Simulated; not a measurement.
# What PBE0 and CCSD(T) cost for CH4Na2Si

CH4Na2Si has 8 atoms, and is taken here as neutral and with spin multiplicity 1. A run at the CCSD(T)/def2-TZVP level (156 basis functions) took 78 s, on 2 threads of an Intel Xeon at 2.5 GHz (Skylake/Cascade Lake).

Neighbour distances include: Na–Si 2.91 to 3.13 Å, Na–Na 3.20 Å, Si–C 1.77 Å, Na–C 2.60 Å. Single points, computed with an electronic-structure code. Each one ran with 2 threads of an Intel Xeon at 2.5 GHz (Skylake/Cascade Lake).
- PBE0 (def2-TZVPD, 186 functions; also forces): 13 s; energy −654.19632 hartree, HOMO–LUMO gap 4.50 eV, dipole 3.08 D
- CCSD(T) (def2-TZVP, 156 functions; 8 frozen orbitals): 78 s; energy −653.52251 hartree, correlation energy −0.71129 hartree

No cost ratio is given, since the runs differ in settings.

The CCSD(T)/def2-TZVP run was launched with `dft run input.yaml --threads 2 --pin off --max-ram 4350MiB --events-out events.jsonl --progress --plain --runs-dir runs`.

Each time is the wall time of a single run on a host shared with other jobs, which makes it rough. The times of the program are those of a development build of December 2026. Unless noted, its times include a search for a lower state from other starts. The results hold for the settings shown, and need not be converged.
